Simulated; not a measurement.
What PBE and CCSD(T) cost for CH5BOSi

CH5BOSi has 9 atoms, and is taken here as neutral and with spin multiplicity 1. A run at the CCSD(T)/def2-TZVPP level (205 basis functions) took 88 s, on 2 threads of an Arm Neoverse V1. Every run below took under five minutes.

Neighbour distances include: Si–O 1.64 Å, Si–C 1.71 Å, B–Si 1.96 Å, O–H 0.96 Å. Single points, run with an electronic-structure code. Settings: def2-TZVPP (205 functions). Each one ran with 2 threads of an Arm Neoverse V1.

Method     Energy (hartree)  Correlation energy (hartree)  HOMO–LUMO gap (eV)  Wall time  Notes
PBE-D4     −430.38782        –                             –                   2.7 s
r²SCAN-D4  −430.60674        –                             –                   5.5 s
B3LYP-D4   −430.75421        –                             –                   3.4 s
PBE0-D4    −430.42373        –                             3.56                3.4 s
ωB97M-V    −430.62666        –                             –                   11 s
CCSD(T)    −429.97750        −0.68735                      –                   88 s       8 frozen orbitals

At the same numerical settings on the same kind of machine, r²SCAN-D4 took about 2.0 times as long as PBE-D4, ωB97M-V about 4.1 times and CCSD(T) about 32 times.

The CCSD(T) run was launched with:
    dft run in.yaml --threads 2 --pin off --events-out ev --progress --plain --max-ram 4352MiB

Times are wall-clock times, each measured once on a shared host, where other jobs can slow it. The program was a development build of December 2026, and later builds may differ in speed. Unless noted, its times include a search for a lower state from other starts. Results belong to these settings; their convergence is not shown here.
